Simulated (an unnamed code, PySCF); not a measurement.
# The cost of calculations on C5H10O

C5H10O (SMILES CCC(C)C=O) has 16 atoms, and is taken here as neutral and with spin multiplicity 1. A run at the CCSD(T)/def2-SVP level (134 basis functions) needed 53 s in the unnamed code, on 2 threads of an Intel Xeon at 2.5 GHz (Skylake/Cascade Lake).

Neighbour distances: C–O 1.21 Å, C–C 1.52 to 1.54 Å, C–H 1.11 to 1.14 Å. Single points, computed with the unnamed code. Hardware for each run: 2 threads of an Intel Xeon at 2.5 GHz (Skylake/Cascade Lake).

| Method | Basis | Energy (hartree) | Correlation energy (hartree) | Wall time | Notes |
| --- | --- | --- | --- | --- | --- |
| MP2 | def2-TZVPP (326 functions) | −271.21349 | −1.09268 | 26 s | 6 frozen orbitals |
| CCSD(T) | def2-SVP (134 functions) | −270.80543 | −0.98689 | 53 s | 6 frozen orbitals |

No ratio is drawn from the two times, since the runs differ in settings.

Another geometry was used too. Neighbour distances: C–O 1.20 Å, C–C 1.51 to 1.53 Å, C–H 1.10 to 1.12 Å. NMR calculation, computed with PySCF 2.14.0 (with in-house routines). Settings: pcSseg-1 (152 functions); density fitting; PBE0. Result: mean C shielding 121.4 ppm, mean H shielding 29.24 ppm, HOMO–LUMO gap 6.69 eV.

Another geometry was used too. Neighbour distances: C–O 1.20 Å, C–C 1.51 to 1.53 Å, C–H 1.09 to 1.11 Å. Single point, run with the unnamed code. Settings: def2-SVP (134 functions); no search from other starts. r²SCAN-D4 took 3.6 s on 2 threads of an Intel Xeon at 2.5 GHz (Skylake/Cascade Lake). Result: energy −271.40568 hartree, HOMO–LUMO gap 4.52 eV.

The CCSD(T)/def2-SVP run was launched with `dft run input.yaml --threads 2 --pin off --max-ram 5220MiB --events-out events.jsonl --progress --plain --runs-dir runs`.

Times are wall-clock times, each measured once on a shared host, where other jobs can slow it. The times of the unnamed code are those of a development build of December 2026. Unless noted, its times include a search for a lower state from other starts. Results belong to these settings; their convergence is not shown here.
